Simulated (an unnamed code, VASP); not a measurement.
Cs3LiBr4 at 2 levels of theory: results, times and hardware

The system is a crystal of composition Cs3LiBr4. A relaxation of cell and atoms at the r²SCAN+rVV10 level (8 atoms, 4×4×4 k mesh) took 92 min in VASP, with 1 MPI rank on an AMD EPYC (Zen 5).

Starting cell: 8 atoms, space group I-43m, edges of 7.301 Å, angles of 109.5°, 37.45 Å³ per atom. Relaxation of cell and atoms, computed with VASP 6.6.1. Settings: plane waves to 830 eV with PAW (Br, Cs_sv, Li_sv); a 4×4×4 k mesh; no spin polarisation. r²SCAN+rVV10 took 92 min with 1 MPI rank on an AMD EPYC (Zen 5). Result: relaxed volume 37.91 Å³/atom, gap 5.01 eV.

The time of r²SCAN+rVV10 includes a first relaxation with PBE, which took 15 min.

Starting cell: 8 atoms, space group I-43m, edges of 7.428 Å, angles of 109.5°, 39.44 Å³ per atom. Relaxation of cell and atoms, run with the unnamed code. Settings: plane waves to 420 eV with PAW; a 4×4×4 k mesh; no spin polarisation; PBEsol. Result: relaxed volume 37.45 Å³/atom, gap 4.28 eV.

Each step of the r²SCAN+rVV10 run was launched with:
    mpirun -np 1 vasp_std > vasp.out

Each time is the wall time of a single run on a shared host, where other jobs can slow it. Gaps are read on the k mesh, which can miss the band edges. Results belong to these settings; their convergence is not shown here.
